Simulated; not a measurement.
# What HF and r²SCAN cost for InGeSi2H

InGeSi2H (SMILES [H].[Si]1[Si]2[In][Ge]12) has 5 atoms, and is taken here as neutral and with spin multiplicity 3, which need not be its ground state. A run at the r²SCAN-D4/def2-SVP level (99 basis functions) finished in 5.7 s, on 1 thread of an Intel Xeon 6975P-C (Granite Rapids).

Neighbour distances: In–Ge 2.92 Å, In–Si 2.91 Å, Ge–Si 2.42 to 2.67 Å, Si–Si 2.28 Å. No bond of normal length joins InGeSi2 and H, which come within 2.37 Å. Single points, computed with an electronic-structure code. Settings: unrestricted. Hardware for each run: 1 thread of an Intel Xeon 6975P-C (Granite Rapids).
- r²SCAN-D4 (def2-SVP, 99 functions; no search from other starts; core potential): 5.7 s; energy −2846.20483 hartree
- HF (STO-3G, 64 functions): 17 s; energy −8306.14903 hartree

No ratio is drawn from the two times, since the runs differ in settings. ⟨S²⟩ of the unrestricted determinant reaches 2.48, against 2.00 for a pure spin state.

The r²SCAN-D4/def2-SVP run was launched with `dft run input.yaml --threads 1 --pin off --max-ram 2610MiB --events-out events.jsonl --progress --plain --runs-dir runs`.

Times are wall-clock times, each measured once on a host shared with other jobs, which makes it rough. The program was a development build of December 2026, and later builds may differ in speed. Unless noted, its times include a search for a lower state from other starts. Results belong to these settings; their convergence is not shown here.
